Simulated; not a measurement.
What PBE and MP2 cost for GeSiH2OCl

GeSiH2OCl has 6 atoms, and is taken here as neutral and with spin multiplicity 2. A run at the MP2/def2-SVP level (92 basis functions) finished in 5.1 s, on 1 thread of an Intel Xeon Platinum 8259CL (Cascade Lake). Every run below took under a minute.

Neighbour distances include: Ge–Si 2.35 Å, Ge–O 1.93 Å, Si–Cl 2.05 Å, Si–O 1.64 Å. Single points, computed with an electronic-structure code. Settings: def2-SVP (92 functions); unrestricted. Hardware for each run: 1 thread of an Intel Xeon Platinum 8259CL (Cascade Lake).

Method   Energy (hartree)  Correlation energy (hartree)  Wall time  Notes
PBE      −2901.86918       –                             5.7 s
HF       −2899.29042       –                             5.1 s
B3LYP    −2902.67052       –                             7.8 s
ωB97M-V  −2902.41795       –                             40 s
MP2      −2899.90840       −0.61798                      5.1 s      20 frozen orbitals

No ratio to PBE is drawn for B3LYP, ωB97M-V or MP2, because of searches for a lower state.

The MP2 run was launched with:
    dft run run.yaml --threads 1 --pin off --max-ram 3480MiB --events-out events.jsonl --progress --plain --runs-dir runs

Each time is the wall time of a single run on a host shared with other jobs, which makes it rough. The times of the program are those of a development build of December 2026. Unless noted, its times include a search for a lower state from other starts. Results belong to these settings; their convergence is not shown here.
